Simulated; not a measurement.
How long does HSE06 take for Mo31GaHS64?

The system is a supercell of composition Mo31GaHS64. A run at the HSE06 level (97 atoms, 1×1×1 shifted k mesh) needed 2.4 min, on one NVIDIA H100 GPU and 4 threads of an AMD EPYC 7R13 (Zen 3), building on an earlier run. Every run below took under five minutes.

Cell: 97 atoms, edges of 12.489, 12.489 and 12.083 Å, angles of 90°, 90° and 120°, 16.83 Å³ per atom. Single points with forces, run with an electronic-structure code. Settings: spin-polarised; total moment held. Each one ran with one NVIDIA H100 GPU and 4 threads of an AMD EPYC 7R13 (Zen 3).

Method  Basis                         k mesh         Gap (eV)  Largest force (eV/Å)  Net moment (μB)  Wall time  Notes
PBE     PAW (an earlier set), 420 eV  2×2×2 shifted  0.09      0.087                 2.00             44 s       started from an earlier run; also populations, field gradients and analysis of states
r²SCAN  PAW (an earlier set), 500 eV  1×1×1 shifted  0.34      0.373                 2.00             9.5 s
HSE06   PAW (an earlier set), 420 eV  1×1×1 shifted  –         0.618                 –                2.4 min    started from an earlier run; also populations, field gradients and analysis of states

No ratio to PBE is drawn for r²SCAN or HSE06, since the runs differ in settings. At one k point in this cell, the results of HSE06 may be off.

Times are wall-clock times, each measured once on a host shared with other jobs, which makes it rough. Other jobs may have used the GPU too. The times of the program are those of a development build of December 2026. With spin, its times can include a search for a lower state. Gaps lie between the cell's highest filled and lowest empty level on the k mesh. The results hold for the settings shown, and need not be converged.
